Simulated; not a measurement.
# CF6Si at 11 levels of theory: results, times and hardware

CF6Si (SMILES FC(F)(F)[Si](F)(F)F) has 8 atoms, and is taken here as neutral and with spin multiplicity 1. A run at the CCSD(T)/def2-TZVPP level (259 basis functions) needed 2.2 min, on 4 threads of an AMD EPYC 9R45 (Zen 5). Every run below took under five minutes.

Neighbour distances: Si–F 1.57 Å, Si–C 1.91 Å, C–F 1.34 Å. Single points, computed with an electronic-structure code. Hardware for each run: 4 threads of an AMD EPYC 9R45 (Zen 5).

| Method | Basis | Energy (hartree) | Correlation energy (hartree) | HOMO–LUMO gap (eV) | Dipole (D) | Wall time | Notes |
| --- | --- | --- | --- | --- | --- | --- | --- |
| LDA | def2-TZVPP (259 functions) | −921.90263 | – | 8.31 | – | 0.50 s |  |
| BLYP-D4 | def2-TZVPP (259 functions) | −927.13095 | – | 8.47 | – | 0.80 s |  |
| B97M-V | def2-TZVPP (259 functions) | −926.87940 | – | 9.27 | – | 2.6 s |  |
| r²SCAN-D4 | def2-TZVPP (259 functions) | −926.88870 | – | 9.26 | 0.51 | 1.7 s | also forces |
| HSE06-D4 | def2-TZVPP (259 functions) | −926.40993 | – | 10.43 | – | 1.4 s |  |
| PBE0-D4 | def2-TZVPP (259 functions) | −926.44177 | – | 11.22 | – | 1.2 s |  |
| r²SCANh-D4 | def2-TZVPP (259 functions) | −926.85154 | – | 10.26 | – | 1.9 s |  |
| PBE-QIDH | def2-TZVPP (259 functions) | −926.28154 | – | – | – | 2.3 s | 12 frozen orbitals |
| MP2 | def2-QZVPP (469 functions) | −925.90672 | −1.91471 | – | – | 8.0 s | 12 frozen orbitals |
| RPA@PBE | def2-TZVPP (259 functions) | −926.44632 | −2.60238 | – | – | 2.1 s | 12 frozen orbitals |
| CCSD(T) | def2-TZVPP (259 functions) | −925.75947 | −1.80626 | – | – | 2.2 min | 12 frozen orbitals |

At the same numerical settings on the same kind of machine, PBE-QIDH/def2-TZVPP took about 0.87 times as long as B97M-V/def2-TZVPP, RPA@PBE/def2-TZVPP about 0.79 times and CCSD(T)/def2-TZVPP about 50 times. A ratio under one can come from fewer iterations or a quieter host. No ratio to B97M-V/def2-TZVPP is drawn for MP2/def2-QZVPP, since the runs differ in settings.

The CCSD(T)/def2-TZVPP run was launched with `dft run in.yaml --threads 4 --pin off --events-out ev --progress --plain --max-ram 11315MiB`.

Each time is the wall time of a single run on a shared host, where other jobs can slow it. The times of the program are those of a development build of December 2026. Unless noted, its times include a search for a lower state from other starts. The results hold for the settings shown, and need not be converged.
